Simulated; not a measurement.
# The cost of calculations on C2MgN

C2MgN (SMILES N1=[C]2[Mg][C]12) has 4 atoms, and is taken here as neutral and with spin multiplicity 2. A run at the r²SCAN-D4/def2-SVP level (60 basis functions) finished in 1.5 s, on 1 thread of an Intel Xeon 6975P-C (Granite Rapids). Every run below took under ten seconds.

Neighbour distances: Mg–C 2.17 Å, C–N 1.33 Å, C–C 1.48 Å. Single points, computed with an electronic-structure code. Settings: unrestricted. Hardware for each run: 1 thread of an Intel Xeon 6975P-C (Granite Rapids).
- r²SCAN-D4 (def2-SVP, 60 functions; no search from other starts): 1.5 s; energy −330.57654 hartree
- HF (STO-3G, 24 functions): 0.16 s; energy −325.43443 hartree

No ratio is drawn from the two times, since the runs differ in settings.

The r²SCAN-D4/def2-SVP run was launched with `dft run input.yaml --threads 1 --pin off --max-ram 2610MiB --events-out events.jsonl --progress --plain --runs-dir runs`.

Each time is the wall time of a single run on a shared host, where other jobs can slow it. The program was a development build of December 2026, and later builds may differ in speed. Unless noted, its times include a search for a lower state from other starts. Results belong to these settings; their convergence is not shown here.
